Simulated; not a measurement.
# Timings for Ta8O19Cl: PBEsol, HSE06 and more

The system is a supercell of composition Ta8O19Cl. A run at the HSE06 level (28 atoms, 1×1×1 shifted k mesh) finished in 3.2 min, on 8 threads of an Arm Neoverse N1, building on an earlier run.

Cell: 28 atoms, edges of 12.505, 6.727 and 13.272 Å, angles of 68.6°, 30.1° and 81.3°, 17.42 Å³ per atom. Single points with forces, computed with an electronic-structure code. Settings: a 1×1×1 shifted k mesh; spin-polarised; total moment held. Each run used 8 threads of an Arm Neoverse N1.
- PBEsol (plane waves to 550 eV with PAW (an earlier set)): 17 s; gap 0.22 eV, largest force 0.018 eV/Å, net moment 1.00 μB
- r²SCAN (plane waves to 500 eV with PAW (an earlier set)): 37 s; gap 0.36 eV, largest force 0.251 eV/Å, net moment 1.00 μB
- HSE06 (plane waves to 420 eV with PAW (an earlier set); started from an earlier run; also populations, field gradients and analysis of states): 3.2 min; gap 0.73 eV, largest force 0.614 eV/Å, net moment 1.00 μB

No ratio to PBEsol is drawn for r²SCAN or HSE06, since the runs differ in settings. At one k point in this cell, the results of HSE06 may be off.

The HSE06 run was launched with `dft run input.yaml --threads 8 --pin off --max-ram 19783MiB --backend cpu --events-out ev --progress --plain --runs-dir out`.

Each time is the wall time of a single run on a shared host, where other jobs can slow it. The program was a development build of December 2026, and later builds may differ in speed. With spin, its times can include a search for a lower state. Gaps lie between the cell's highest filled and lowest empty level on the k mesh. The 1×1×1 mesh is coarse, and a denser one would cost more. The results hold for the settings shown, and need not be converged.
